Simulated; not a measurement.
# How long does r²SCAN take for Be2CdSe3?

The system is a crystal of composition Be2CdSe3. A run at the r²SCAN level (6 atoms, 10×10×10 k mesh) needed 2.4 min, on 1 thread of an Arm Neoverse V1. Every run below took under ten minutes.

Starting cell: 6 atoms, space group I-4m2, edges of 8.929 Å, angles of 155.1°, 155.1° and 35.5°, 20.99 Å³ per atom. Relaxation of cell and atoms, computed with an electronic-structure code. Further output: fields on a grid. Settings: plane waves to 420 eV with PAW; a 10×10×10 k mesh; no spin polarisation. PBE took 6.0 min on 1 thread of an Arm Neoverse V1. Result: relaxed volume 20.93 Å³/atom, gap 1.89 eV.

Another cell: 6 atoms, space group I-4m2, edges of 8.974 Å, angles of 155.3°, 155.3° and 35.1°, 20.93 Å³ per atom. Single point with forces and stress, run with an electronic-structure code. Settings: plane waves to 500 eV with PAW; a 10×10×10 k mesh; no spin polarisation. r²SCAN took 2.4 min on 1 thread of an Arm Neoverse V1. Result: gap 2.42 eV, pressure −1.1 GPa, largest force 0.131 eV/Å.

The r²SCAN run was launched with `dft run input.yaml --threads 1 --pin off --max-ram 2560MiB --backend cpu --events-out ev --progress --plain --runs-dir out`.

Each time is the wall time of a single run on a host shared with other jobs, which makes it rough. The times of the program are those of a development build of December 2026. Gaps are read on the k mesh, which can miss the band edges. The results hold for the settings shown, and need not be converged.
